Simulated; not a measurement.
# How long does r²SCAN take for AlSi2H2?

AlSi2H2 (SMILES [H].[Si][Al][SiH]) has 5 atoms, and is taken here as neutral and with spin multiplicity 2. A run at the r²SCAN-D4/def2-SVP level (64 basis functions) took 3.6 s, on 1 thread of an Intel Xeon Platinum 8488C (Sapphire Rapids).

Neighbour distances: Al–Si 2.35 Å, Si–H 1.54 Å. No bond of normal length joins AlSi2H and H, which come within 2.01 Å. Single points, run with an electronic-structure code. Settings: unrestricted. Each one ran with 1 thread of an Intel Xeon Platinum 8488C (Sapphire Rapids).

| Method | Basis | Energy (hartree) | Wall time | Notes |
| --- | --- | --- | --- | --- |
| r²SCAN-D4 | def2-SVP (64 functions) | −822.09324 | 3.6 s | no search from other starts |
| HF | STO-3G (29 functions) | −811.09496 | 0.83 s |  |

No ratio is drawn from the two times, since the runs differ in settings. ⟨S²⟩ of the unrestricted determinant reaches 1.07, against 0.75 for a pure spin state.

The r²SCAN-D4/def2-SVP run was launched with `dft run input.yaml --threads 1 --pin off --max-ram 2610MiB --events-out events.jsonl --progress --plain --runs-dir runs`.

Times are wall-clock times, each measured once on a host shared with other jobs, which makes it rough. The times of the program are those of a development build of December 2026. Unless noted, its times include a search for a lower state from other starts. The results hold for the settings shown, and need not be converged.
